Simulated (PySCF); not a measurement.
# Timings for C5H3F6NO2: KT3 and PBE0

C5H3F6NO2 (SMILES CN(C(=O)C(F)(F)F)C(=O)C(F)(F)F) has 17 atoms, and is taken here as neutral and with spin multiplicity 1. An NMR calculation at the PBE0/pcSseg-2 level (546 basis functions) finished in 73 s in PySCF, on 2 threads of an Arm Neoverse N1. Every run below took under five minutes.

Neighbour distances include: C–F 1.31 to 1.33 Å, C–O 1.20 Å, C–N 1.39 to 1.46 Å, C–C 1.55 to 1.56 Å. NMR calculations, run with PySCF 2.14.0 (with in-house routines). Settings: pcSseg-2 (546 functions); density fitting. Each one ran with 2 threads of an Arm Neoverse N1.

| Method | Mean C shielding (ppm) | Mean H shielding (ppm) | HOMO–LUMO gap (eV) | Wall time |
| --- | --- | --- | --- | --- |
| KT3 | 62.4 | 27.90 | 4.10 | 41 s |
| PBE0 | 59.8 | 27.79 | 6.60 | 73 s |

No cost ratio is given, since the runs differ in settings.

Times are wall-clock times, each measured once on a shared host, where other jobs can slow it. Results belong to these settings; their convergence is not shown here.
